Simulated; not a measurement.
# Timings for C3H5Cl2F: PBE, B3LYP and more

C3H5Cl2F (SMILES CCC(F)(Cl)Cl) has 11 atoms, and is taken here as neutral and with spin multiplicity 1. A geometry optimisation at the B3LYP-D4/def2-SVP level (117 basis functions) finished in 46 s, on 1 thread of an Arm Neoverse V1. Every run below took under a minute.

Neighbour distances at the start: C–Cl 1.81 Å, C–F 1.35 Å, C–C 1.52 Å, C–H 1.11 Å. Geometry optimisations, computed with an electronic-structure code. Settings: def2-SVP (117 functions).

| Method | Energy (hartree) | Dipole (D) | Wall time | Hardware |
| --- | --- | --- | --- | --- |
| PBE-D4 | −1136.50248 | 1.91 | 19 s | 1 thread, Arm Neoverse V1 |
| HF | −1134.48731 | 2.27 | 24 s | 1 thread, Arm Neoverse V2 |
| B3LYP-D4 | −1137.16224 | 1.95 | 46 s | 1 thread, Arm Neoverse V1 |

No ratio to PBE-D4 is drawn for B3LYP-D4, because of possibly different numbers of steps.

The B3LYP-D4 run was launched with `dft run input.yaml --threads 1 --pin off --max-ram 2560MiB --backend cpu --events-out ev --progress --plain --runs-dir out`.

Each time is the wall time of a single run on a host shared with other jobs, which makes it rough. The program was a development build of December 2026, and later builds may differ in speed. Unless noted, its times include a search for a lower state from other starts. Results belong to these settings; their convergence is not shown here.
